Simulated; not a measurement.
# C2H8N2W at 11 levels of theory: results, times and hardware

C2H8N2W (SMILES [CH3][W]([CH3])(=[NH])=[NH]) has 13 atoms, and is taken here as neutral and with spin multiplicity 1. A run at the CCSD(T)/def2-TZVPP level (292 basis functions) took 27 min, on 4 threads of an Arm Neoverse V2.

Neighbour distances: W–N 1.75 Å, W–C 2.12 Å, N–H 1.01 Å, C–H 1.09 to 1.10 Å. Single points, computed with an electronic-structure code. Settings: core potential. Each one ran with 4 threads of an Arm Neoverse V2.

| Method | Basis | Energy (hartree) | Correlation energy (hartree) | HOMO–LUMO gap (eV) | Dipole (D) | Wall time | Notes |
| --- | --- | --- | --- | --- | --- | --- | --- |
| LDA | def2-TZVPP (292 functions) | −256.00207 | – | 3.70 | – | 2.0 s |  |
| BLYP-D4 | def2-TZVPP (292 functions) | −257.70527 | – | 3.70 | – | 3.4 s |  |
| B97M-V | def2-TZVPP (292 functions) | −257.74660 | – | 4.17 | – | 15 s |  |
| r²SCAN-D4 | def2-TZVPP (292 functions) | −257.69820 | – | 4.13 | 0.29 | 8.0 s | also forces |
| HSE06-D4 | def2-TZVPP (292 functions) | −257.51657 | – | 5.03 | – | 5.5 s |  |
| PBE0-D4 | def2-TZVPP (292 functions) | −257.52828 | – | 5.81 | – | 4.4 s |  |
| ωB97X-V | def2-TZVPP (292 functions) | −257.65728 | – | 10.30 | – | 12 s |  |
| PBE-QIDH | def2-TZVPP (292 functions) | −257.39676 | – | – | – | 11 s | 4 frozen orbitals |
| MP2 | def2-QZVPP (549 functions) | −257.19380 | −1.41467 | – | – | 39 s | 4 frozen orbitals |
| RPA@PBE | def2-TZVPP (292 functions) | −257.65355 | −1.95659 | – | – | 12 s | 4 frozen orbitals |
| CCSD(T) | def2-TZVPP (292 functions) | −257.12258 | −1.35405 | – | – | 27 min | 4 frozen orbitals |

On like hardware and at like settings, PBE-QIDH/def2-TZVPP took about 5.1 times as long as LDA/def2-TZVPP, RPA@PBE/def2-TZVPP about 5.9 times and CCSD(T)/def2-TZVPP about 780 times. No ratio to LDA/def2-TZVPP is drawn for r²SCAN-D4/def2-TZVPP or MP2/def2-QZVPP, since the runs differ in settings.

The CCSD(T)/def2-TZVPP run was launched with `dft run in.yaml --threads 4 --pin off --events-out ev --progress --plain --max-ram 11315MiB`.

Times are wall-clock times, each measured once on a shared host, where other jobs can slow it. The times of the program are those of a development build of December 2026. Unless noted, its times include a search for a lower state from other starts. Results belong to these settings; their convergence is not shown here.
